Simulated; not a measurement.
# How long does HSE06 take for W32S63Cl?

The system is a supercell of composition W32S63Cl with a charge of +1 per cell. A run at the HSE06 level (96 atoms, 1×1×1 shifted k mesh) needed 27 s, on one NVIDIA H100 GPU and 4 threads of an AMD EPYC 7R13 (Zen 3), building on an earlier run. Every run below took under a minute.

Cell: 96 atoms, edges of 12.508, 12.508 and 12.165 Å, angles of 90°, 90° and 120°, 17.17 Å³ per atom. Single points with forces, computed with an electronic-structure code. Settings: no spin polarisation. Each run used one NVIDIA H100 GPU and 4 threads of an AMD EPYC 7R13 (Zen 3).

| Method | Basis | k mesh | Gap (eV) | Largest force (eV/Å) | Wall time | Notes |
| --- | --- | --- | --- | --- | --- | --- |
| PBE | PAW (an earlier set), 420 eV | 2×2×2 shifted | 1.14 | 0.044 | 13 s | started from an earlier run; also populations and analysis of states |
| r²SCAN | PAW (an earlier set), 500 eV | 1×1×1 shifted | 1.48 | 0.297 | 3.6 s |  |
| HSE06 | PAW (an earlier set), 420 eV | 1×1×1 shifted | 1.94 | 0.517 | 27 s | started from an earlier run; also populations and analysis of states |

No ratio to PBE is drawn for r²SCAN or HSE06, since the runs differ in settings.

Times are wall-clock times, each measured once on a host shared with other jobs, which makes it rough. Other jobs may have used the GPU too. The times of the program are those of a development build of December 2026. Gaps lie between the cell's highest filled and lowest empty level on the k mesh. The results hold for the settings shown, and need not be converged.
